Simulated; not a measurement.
# Timings for CH3ClFGeN: r²SCAN0 and PBE0-DH

CH3ClFGeN has 8 atoms, and is taken here with a charge of +1 and with spin multiplicity 2. A run at the PBE0-DH/cc-pVTZ-DK level (209 basis functions) took 15 s, on 4 threads of an Intel Xeon 6975P-C (Granite Rapids).

Neighbour distances include: Ge–Cl 2.15 Å, Ge–F 1.72 Å, Ge–N 1.83 Å, C–N 1.26 Å. Single points, run with an electronic-structure code. Hardware for each run: 4 threads of an Intel Xeon 6975P-C (Granite Rapids).

| Method | Basis | Energy (hartree) | Wall time | Notes |
| --- | --- | --- | --- | --- |
| r²SCAN0 | def2-TZVP (196 functions) | −2731.31930 | 8.0 s | restricted open-shell |
| PBE0-DH | cc-pVTZ-DK (209 functions) | −2754.08384 | 15 s | 17 frozen orbitals; unrestricted; also forces |

No ratio is drawn from the two times, since the runs differ in settings.

The PBE0-DH/cc-pVTZ-DK run was launched with `dft run in.yaml --threads 4 --pin off --events-out ev --progress --plain --max-ram 10444MiB`.

Each time is the wall time of a single run on a shared host, where other jobs can slow it. The program was a development build of December 2026, and later builds may differ in speed. Unless noted, its times include a search for a lower state from other starts. The results hold for the settings shown, and need not be converged.
